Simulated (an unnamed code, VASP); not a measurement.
How long does B3LYP take for Pt3Al?

The system is a crystal of composition Pt3Al. A run at the B3LYP level (4 atoms, 4×4×4 k mesh) took 22 s in the unnamed code, on one NVIDIA H100 GPU and 2 threads of an AMD EPYC 7R13 (Zen 3).

Cell: 4 atoms, space group Pm-3m, edges of 3.889 Å, angles of 90°, 14.71 Å³ per atom. Single points with forces and stress, run with the unnamed code. Settings: plane waves to 420 eV with PAW; a 4×4×4 k mesh; no spin polarisation.

Method  Gap (eV)  Pressure (GPa)  Wall time  Hardware                                            Notes
PBE     none      5.6             1.6 s      1 thread, Arm Neoverse V2
HF      none      6.1             72 s       1 × NVIDIA H100 + 2 threads, AMD EPYC 7R13 (Zen 3)  also fields on a grid
B3LYP   none      9.6             22 s       1 × NVIDIA H100 + 2 threads, AMD EPYC 7R13 (Zen 3)
HSE06   none      −1.8            34 s       1 × NVIDIA H100 + 2 threads, AMD EPYC 7R13 (Zen 3)  also bands on a path
PBE0    none      −1.6            16 s       1 × NVIDIA H100 + 2 threads, AMD EPYC 7R13 (Zen 3)  also fields on a grid

No ratio to PBE is drawn for B3LYP, HSE06 or PBE0, since the runs differ in hardware and settings.

The cell is the same as above. Single points, run with VASP 6.6.1. Settings: no spin polarisation.

Method    Basis                 k mesh  Gap (eV)  Pressure (GPa)  Hardware                                                 Notes
PBE       PAW (Al, Pt), 520 eV  4×4×4   none      5.1             1 MPI rank, AMD EPYC 7R13 (Zen 3)
r²SCAN    PAW (Al, Pt), 520 eV  9×9×9   none      0.2             1 MPI rank, Intel Xeon Platinum 8488C (Sapphire Rapids)
r²SCAN50  PAW (Al, Pt), 440 eV  4×4×4   none      −9.6            1 MPI rank, Intel Xeon Platinum 8375C (Ice Lake)         also fields on a grid

Starting cell: 4 atoms, space group Pm-3m, edges of 3.910 Å, angles of 90°, 14.95 Å³ per atom. Relaxation of cell and atoms, run with the unnamed code. Settings: plane waves to 500 eV with PAW; a 12×12×12 k mesh; no spin polarisation. r²SCAN took 1.8 min on 1 thread of an Arm Neoverse V1. Result: relaxed volume 14.71 Å³/atom, no gap.

The r²SCAN (unnamed code) run was launched with:
    dft run input.yaml --threads 1 --pin off --max-ram 2560MiB --backend cpu --events-out ev --progress --plain --runs-dir out

Each time is the wall time of a single run on a shared host, where other jobs can slow it. Other jobs may have used the GPU too. The times of the unnamed code are those of a development build of December 2026. The results hold for the settings shown, and need not be converged.
